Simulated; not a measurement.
# What CAM-B3LYP and PBE0 cost for C2H10BNOSi

C2H10BNOSi (SMILES C[SiH2]C(O)BN) has 16 atoms, and is taken here as neutral and with spin multiplicity 1. A geometry optimisation at the PBE0/STO-3G level (44 basis functions) finished in 4.2 min, on 1 thread of an Intel Xeon at 2.5 GHz (Skylake/Cascade Lake). Every run below took under five minutes.

Neighbour distances at the start include: Si–C 1.87 to 1.88 Å, C–O 1.48 Å, B–N 1.54 Å, B–C 1.56 Å. Geometry optimisations, run with an electronic-structure code. Settings: STO-3G (44 functions).

| Method | Energy (hartree) | Dipole (D) | Wall time | Hardware | Notes |
| --- | --- | --- | --- | --- | --- |
| CAM-B3LYP-D4 | −520.06643 | 3.19 | 77 s | 1 thread, Arm Neoverse V2 | no search from other starts |
| PBE0 | −519.84496 | 3.22 | 4.2 min | 1 thread, Intel Xeon at 2.5 GHz (Skylake/Cascade Lake) |  |
| r²SCANh | −520.07617 | 3.18 | 2.0 min | 1 thread, Arm Neoverse V2 |  |

No ratio to CAM-B3LYP-D4 is drawn for PBE0 or r²SCANh, since the runs differ in hardware or settings.

The PBE0 run was launched with `dft run input.yaml --threads 1 --pin off --max-ram 2048MiB --backend cpu --events-out ev --progress --plain --runs-dir out`.

Times are wall-clock times, each measured once on a shared host, where other jobs can slow it. The program was a development build of December 2026, and later builds may differ in speed. Unless noted, its times include a search for a lower state from other starts. Results belong to these settings; their convergence is not shown here.
